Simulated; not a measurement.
# C4H7ClSi: results and run times by method

C4H7ClSi (SMILES C=C(Cl)C=C[SiH3]) has 13 atoms, and is taken here as neutral and with spin multiplicity 1. A run at the CCSD(T)/def2-SVP level (127 basis functions) needed 17 s, on 2 threads of an Intel Xeon Platinum 8259CL (Cascade Lake). Every run below took under a minute.

Neighbour distances include: C–Cl 1.75 Å, Si–C 1.87 Å, C–C 1.35 to 1.46 Å, Si–H 1.49 to 1.50 Å. Single points, computed with an electronic-structure code. Hardware for each run: 2 threads of an Intel Xeon Platinum 8259CL (Cascade Lake).

| Method | Basis | Energy (hartree) | Correlation energy (hartree) | Wall time | Notes |
| --- | --- | --- | --- | --- | --- |
| MP2 | def2-TZVPP (306 functions) | −904.97461 | −0.95831 | 13 s | 14 frozen orbitals |
| CCSD(T) | def2-SVP (127 functions) | −904.44662 | −0.86309 | 17 s | 14 frozen orbitals |

No ratio is drawn from the two times, since the runs differ in settings.

Another geometry was used too. Neighbour distances include: C–Cl 1.73 Å, Si–C 1.89 Å, C–C 1.33 to 1.45 Å, Si–H 1.46 to 1.47 Å. Single point, computed with an electronic-structure code. Settings: def2-SVP (127 functions); no search from other starts. r²SCAN-D4 took 2.5 s on 2 threads of an Intel Xeon Platinum 8259CL (Cascade Lake). Result: energy −905.77649 hartree, HOMO–LUMO gap 3.95 eV.

The CCSD(T)/def2-SVP run was launched with `dft run input.yaml --threads 2 --pin off --max-ram 5220MiB --events-out events.jsonl --progress --plain --runs-dir runs`.

Each time is the wall time of a single run on a host shared with other jobs, which makes it rough. The program was a development build of December 2026, and later builds may differ in speed. Unless noted, its times include a search for a lower state from other starts. Results belong to these settings; their convergence is not shown here.
